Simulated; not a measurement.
# How long does B3LYP take for C2H7As?

C2H7As (SMILES [CH2-][AsH2+]C) has 10 atoms, and is taken here as neutral and with spin multiplicity 1. A geometry optimisation at the B3LYP/def2-mTZVP level (95 basis functions) finished in 40 s, on 2 threads of an Intel Xeon Platinum 8259CL (Cascade Lake). Every run below took under a minute.

Neighbour distances: C–As 1.84 to 1.93 Å, As–H 1.47 to 1.53 Å, C–H 1.09 to 1.10 Å. Single points, computed with an electronic-structure code. Hardware for each run: 2 threads of an AMD EPYC 9R45 (Zen 5).

| Method | Basis | Energy (hartree) | Wall time | Notes |
| --- | --- | --- | --- | --- |
| r²SCAN-D4 | def2-SVP (95 functions) | −2315.80128 | 0.60 s | no search from other starts |
| HF | STO-3G (35 functions) | −2288.00639 | 0.10 s |  |

No ratio is drawn from the two times, since the runs differ in settings.

Neighbour distances at the start: C–As 1.91 to 1.96 Å, As–H 1.52 to 1.59 Å, C–H 1.06 to 1.16 Å. Geometry optimisation, run with an electronic-structure code. Settings: def2-mTZVP (95 functions). B3LYP took 40 s on 2 threads of an Intel Xeon Platinum 8259CL (Cascade Lake). Result: energy −2316.26041 hartree, dipole 2.82 D.

The B3LYP/def2-mTZVP run was launched with `dft run input.yaml --threads 2 --pin off --max-ram 3072MiB --backend cpu --events-out ev --progress --plain --runs-dir out`.

Times are wall-clock times, each measured once on a host shared with other jobs, which makes it rough. The times of the program are those of a development build of December 2026. Unless noted, its times include a search for a lower state from other starts. Results belong to these settings; their convergence is not shown here.
